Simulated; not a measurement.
Timings for C2H10OSi2: r²SCAN, CCSD(T) and more

C2H10OSi2 has 15 atoms, and is taken here with a charge of +1 and with spin multiplicity 2. A run at the CCSD(T)/def2-TZVPP level (317 basis functions) took 81 s, on one NVIDIA H100 GPU and 2 threads of an AMD EPYC 7R13 (Zen 3). Every run below took under five minutes.

Neighbour distances: Si–O 1.64 Å, Si–C 1.86 Å, Si–H 1.49 Å, C–H 1.09 Å. Single points, run with an electronic-structure code. Settings: unrestricted. Each one ran with one NVIDIA H100 GPU and 2 threads of an AMD EPYC 7R13 (Zen 3).

Method     Basis                       Energy (hartree)  Correlation energy (hartree)  Wall time  Notes
r²SCAN-D4  def2-TZVPP (317 functions)  −736.13285        –                             34 s
B3LYP-D4   def2-TZVPP (317 functions)  −736.33442        –                             34 s
PBE0-D4    def2-TZVPP (317 functions)  −735.83827        –                             41 s
ωB97M-V    def2-TZVPP (317 functions)  −736.12116        –                             44 s
B2PLYP     def2-TZVPP (317 functions)  −735.88392        –                             47 s       13 frozen orbitals
MP2        def2-QZVPP (611 functions)  −734.99958        −0.84732                      34 s       13 frozen orbitals
CCSD(T)    def2-TZVPP (317 functions)  −735.04013        −0.91472                      81 s       13 frozen orbitals

No ratio to r²SCAN-D4/def2-TZVPP is drawn for the higher levels, because of different settings or searches for a lower state. The T1 diagnostic reaches 0.061, so coupled cluster is less dependable here than usual. A busy host probably lengthened these runs.

The CCSD(T)/def2-TZVPP run was launched with:
    dft run in.yaml --threads 2 --pin off --events-out ev --progress --plain --max-ram 32768MiB --backend cuda --devices 0, --max-vram 18GiB

Times are wall-clock times, each measured once on a shared host, where other jobs can slow it. Other jobs may have used the GPU too. The program was a development build of December 2026, and later builds may differ in speed. Unless noted, its times include a search for a lower state from other starts. Results belong to these settings; their convergence is not shown here.
